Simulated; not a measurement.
# What PBE and CCSD(T) cost for CH3ClGa

CH3ClGa has 6 atoms, and is taken here with a charge of +1 and with spin multiplicity 1. A run at the CCSD(T)/def2-TZVPP level (163 basis functions) needed 32 s, on 2 threads of an Arm Neoverse V1. Every run below took under a minute.

Neighbour distances include: Ga–Cl 2.48 Å, Ga–C 1.91 Å, C–Cl 1.83 Å, Ga–H 1.52 Å. Single points, run with an electronic-structure code. Settings: def2-TZVPP (163 functions). Hardware for each run: 2 threads of an Arm Neoverse V1.
- PBE-D4: 1.8 s; energy −2424.16357 hartree
- r²SCAN-D4: 3.9 s; energy −2424.62580 hartree
- B3LYP-D4: 2.7 s; energy −2424.76495 hartree
- PBE0-D4: 2.5 s; energy −2424.24261 hartree, HOMO–LUMO gap 6.70 eV
- ωB97M-V: 8.5 s; energy −2424.54192 hartree
- CCSD(T) (15 frozen orbitals): 32 s; energy −2422.72667 hartree, correlation energy −0.61622 hartree

With matching settings and hardware, r²SCAN-D4 took about 2.2 times as long as PBE-D4, ωB97M-V about 4.9 times and CCSD(T) about 18 times.

The CCSD(T) run was launched with `dft run in.yaml --threads 2 --pin off --events-out ev --progress --plain --max-ram 4352MiB`.

Times are wall-clock times, each measured once on a host shared with other jobs, which makes it rough. The program was a development build of December 2026, and later builds may differ in speed. Unless noted, its times include a search for a lower state from other starts. Results belong to these settings; their convergence is not shown here.
